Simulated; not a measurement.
# Si54As: results and run times by method

The system is a supercell of composition Si54As with a charge of +1 per cell. A run at the HSE06 level (55 atoms, 1×1×1 shifted k mesh) took 29 s, on 8 threads of an Intel Xeon 6975P-C (Granite Rapids), building on an earlier run.

Cell: 55 atoms, edges of 11.603 Å, angles of 60°, 20.08 Å³ per atom. Single points with forces, computed with an electronic-structure code. Settings: no spin polarisation. Each run used 8 threads of an Intel Xeon 6975P-C (Granite Rapids).

| Method | Basis | k mesh | Gap (eV) | Largest force (eV/Å) | Wall time | Notes |
| --- | --- | --- | --- | --- | --- | --- |
| PBE | PAW (an earlier set), 420 eV | 2×2×2 shifted | 0.84 | 0.030 | 5.9 s | started from an earlier run; also populations and analysis of states |
| r²SCAN | PAW (an earlier set), 500 eV | 2×2×2 shifted | 1.00 | 0.138 | 15 s |  |
| HSE06 | PAW (an earlier set), 420 eV | 1×1×1 shifted | – | 0.349 | 29 s | started from an earlier run; also populations and analysis of states |

No ratio to PBE is drawn for r²SCAN or HSE06, since the runs differ in settings. At one k point in this cell, the results of HSE06 may be off.

The HSE06 run was launched with `dft run input.yaml --threads 8 --pin off --max-ram 19783MiB --backend cpu --events-out ev --progress --plain --runs-dir out`.

Times are wall-clock times, each measured once on a host shared with other jobs, which makes it rough. The program was a development build of December 2026, and later builds may differ in speed. Gaps lie between the cell's highest filled and lowest empty level on the k mesh. The results hold for the settings shown, and need not be converged.
